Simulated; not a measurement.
# GeNH4 at 6 levels of theory: results, times and hardware

GeNH4 has 6 atoms, and is taken here with a charge of −1 and with spin multiplicity 1. A run at the CCSD(T)/def2-TZVPPD level (159 basis functions) finished in 23 s, on 2 threads of an Intel Xeon Platinum 8488C (Sapphire Rapids). Every run below took under a minute.

Neighbour distances: Ge–N 2.26 Å, Ge–H 1.63 Å, N–H 1.01 to 1.03 Å. Single points, run with an electronic-structure code. Settings: def2-TZVPPD (159 functions). Each one ran with 2 threads of an Intel Xeon Platinum 8488C (Sapphire Rapids).
- PBE-D4: 2.4 s; energy −2133.74410 hartree
- r²SCAN-D4: 2.6 s; energy −2134.07652 hartree
- B3LYP-D4: 2.1 s; energy −2134.18563 hartree
- PBE0-D4: 1.9 s; energy −2133.79413 hartree, HOMO–LUMO gap 1.20 eV
- ωB97M-V: 7.0 s; energy −2133.97034 hartree
- CCSD(T) (10 frozen orbitals): 23 s; energy −2132.61202 hartree, correlation energy −0.53732 hartree

At the same numerical settings on the same kind of machine, r²SCAN-D4 took about 1.1 times as long as PBE-D4, ωB97M-V about 2.9 times and CCSD(T) about 9.6 times. The highest filled level lies above zero in at least one run, where the extra charge is then held only by the finite basis.

The CCSD(T) run was launched with `dft run in.yaml --threads 2 --pin off --events-out ev --progress --plain --max-ram 4352MiB`.

Each time is the wall time of a single run on a host shared with other jobs, which makes it rough. The times of the program are those of a development build of December 2026. Unless noted, its times include a search for a lower state from other starts. The results hold for the settings shown, and need not be converged.
